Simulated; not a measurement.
# Timings for C5H7PSSi: r²SCAN, CCSD(T) and more

C5H7PSSi (SMILES [SiH3]c1cc(S)ccp1) has 15 atoms, and is taken here as neutral and with spin multiplicity 1. A run at the CCSD(T)/def2-SVP level (159 basis functions) needed 1.8 min, on 2 threads of an Intel Xeon at 2.5 GHz (Skylake/Cascade Lake). Every run below took under five minutes.

Neighbour distances include: C–S 1.77 Å, C–P 1.76 to 1.77 Å, Si–C 1.89 Å, C–C 1.39 to 1.42 Å. Single points, computed with an electronic-structure code. Hardware for each run: 2 threads of an Intel Xeon at 2.5 GHz (Skylake/Cascade Lake).

| Method | Basis | Energy (hartree) | Correlation energy (hartree) | Wall time | Notes |
| --- | --- | --- | --- | --- | --- |
| MP2 | def2-TZVPP (379 functions) | −1221.93139 | −1.24206 | 74 s | 20 frozen orbitals |
| CCSD(T) | def2-SVP (159 functions) | −1221.23883 | −1.11699 | 1.8 min | 20 frozen orbitals |

No cost ratio is given, since the runs differ in settings.

Another geometry was used too. Neighbour distances include: C–S 1.77 Å, C–P 1.74 to 1.75 Å, Si–C 1.90 Å, C–C 1.37 to 1.39 Å. Single point, computed with an electronic-structure code. Settings: def2-SVP (159 functions); no search from other starts. r²SCAN-D4 took 7.5 s on 2 threads of an Intel Xeon at 2.5 GHz (Skylake/Cascade Lake). Result: energy −1223.11043 hartree, HOMO–LUMO gap 3.40 eV.

The CCSD(T)/def2-SVP run was launched with `dft run input.yaml --threads 2 --pin off --max-ram 5220MiB --events-out events.jsonl --progress --plain --runs-dir runs`.

Each time is the wall time of a single run on a host shared with other jobs, which makes it rough. The times of the program are those of a development build of December 2026. Unless noted, its times include a search for a lower state from other starts. Results belong to these settings; their convergence is not shown here.
